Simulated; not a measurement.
What PBE and RPA@PBE cost for Ag6B

Ag6B has 7 atoms, and is taken here as neutral and with spin multiplicity 2. A run at the RPA@PBE/def2-TZVP level (271 basis functions) needed 28 s, on 4 threads of an Intel Xeon 6975P-C (Granite Rapids), building on an earlier run. Every run below took under a minute.

Neighbour distances: Ag–Ag 2.81 to 2.95 Å, Ag–B 2.20 to 2.21 Å. Single points, run with an electronic-structure code. Settings: def2-TZVP (271 functions); unrestricted; no search from other starts; core potential; started from an earlier run. Each one ran with 4 threads of an Intel Xeon 6975P-C (Granite Rapids).

Method     Energy (hartree)  Correlation energy (hartree)  Wall time  Notes
PBE-D4     −907.00627        –                             6.5 s
r²SCAN-D4  −907.22375        –                             17 s
HF         −901.35625        –                             17 s
B3LYP-D4   −907.25607        –                             14 s
PBE0-D4    −906.86134        –                             15 s
MP2        −904.55160        −3.19534                      29 s       1 frozen orbital
RPA@PBE    −905.29212        −4.09242                      28 s       1 frozen orbital

No ratio to PBE-D4 is drawn for the higher levels, because of a start from an earlier run.

The RPA@PBE run was launched with:
    dft run in.yaml --threads 4 --pin off --events-out ev --progress --plain --max-ram 8704MiB

Times are wall-clock times, each measured once on a host shared with other jobs, which makes it rough. The times of the program are those of a development build of December 2026. Results belong to these settings; their convergence is not shown here.
